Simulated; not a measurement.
# Cs7GaPb8Br24 at 2 levels of theory: results, times and hardware

The system is a supercell of composition Cs7GaPb8Br24 with a charge of +1 per cell. A run at the HSE06 level (40 atoms, 1×1×1 shifted k mesh) finished in 29 s, on one NVIDIA GB200 GPU and 8 threads of an Arm Neoverse V2. Every run below took under a minute.

Cell: 40 atoms, edges of 11.763 Å, angles of 90°, 40.69 Å³ per atom. Single point with forces, populations and analysis of states, run with an electronic-structure code. Settings: plane waves to 420 eV with PAW; a 1×1×1 shifted k mesh; spin-polarised; symmetry off. HSE06 took 29 s on one NVIDIA GB200 GPU and 8 threads of an Arm Neoverse V2. Result: largest force 0.206 eV/Å.

At one k point in this cell, the results of HSE06 may be off.

Starting cell: 40 atoms, edges of 11.763 Å, angles of 90°, 40.69 Å³ per atom. Its atoms' positions may differ from those above. Relaxation of the atoms, computed with an electronic-structure code. Further output: populations. Settings: plane waves to 420 eV with PAW; a 1×1×1 shifted k mesh; spin-polarised; symmetry off. PBEsol took 26 s on one NVIDIA GB200 GPU and 8 threads of an Arm Neoverse V2. Result: no gap, net moment 0.24 μB.

The HSE06 run was launched with `dft run in.yaml --threads 8 --pin off --max-ram 118750MiB --runs-dir r --events-out ev --progress --plain --backend cuda --devices 0, --max-vram 170GiB`.

Times are wall-clock times, each measured once on a host shared with other jobs, which makes it rough. Other jobs may have used the GPU too. The times of the program are those of a development build of December 2026. With spin, its times can include a search for a lower state. The 1×1×1 mesh is coarse, and a denser one would cost more. Some runs may not have reached the lowest state. Results belong to these settings; their convergence is not shown here.
